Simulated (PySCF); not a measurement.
# How long does CAM-B3LYP take for C2H3NdO2?

C2H3NdO2 has 8 atoms, and is taken here with a charge of +2 and with spin multiplicity 1. A run at the CAM-B3LYP level (104 basis functions) finished in 11 s in PySCF, on 2 threads of an Arm Neoverse N1, building on an earlier run. Every run below took under a minute.

Neighbour distances include: Nd–O 2.17 to 2.18 Å, Nd–C 2.61 Å, C–O 1.32 Å, C–C 1.46 Å. Single points with forces, run with PySCF 2.14.0. Settings: Nd lcecp-1-SVP with ECP49, O def2-SVP, C def2-SVP, H def2-SVP (104 functions); density fitting; 3 f electrons in the core, outside the multiplicity; started from an earlier run. Each run used 2 threads of an Arm Neoverse N1.

| Method | Energy (hartree) | HOMO–LUMO gap (eV) | Wall time |
| --- | --- | --- | --- |
| BLYP | −261.57518 | 3.84 | 9.7 s |
| TPSS | −261.70170 | 4.25 | 14 s |
| CAM-B3LYP | −261.51730 | 8.57 | 11 s |
| TPSSh | −261.66473 | 5.18 | 13 s |

No ratio to BLYP is drawn for TPSS, CAM-B3LYP or TPSSh, because of a start from an earlier run.

The CAM-B3LYP run was launched with `OMP_NUM_THREADS=2 python run.py`.

Times are wall-clock times, each measured once on a host shared with other jobs, which makes it rough. The results hold for the settings shown, and need not be converged.
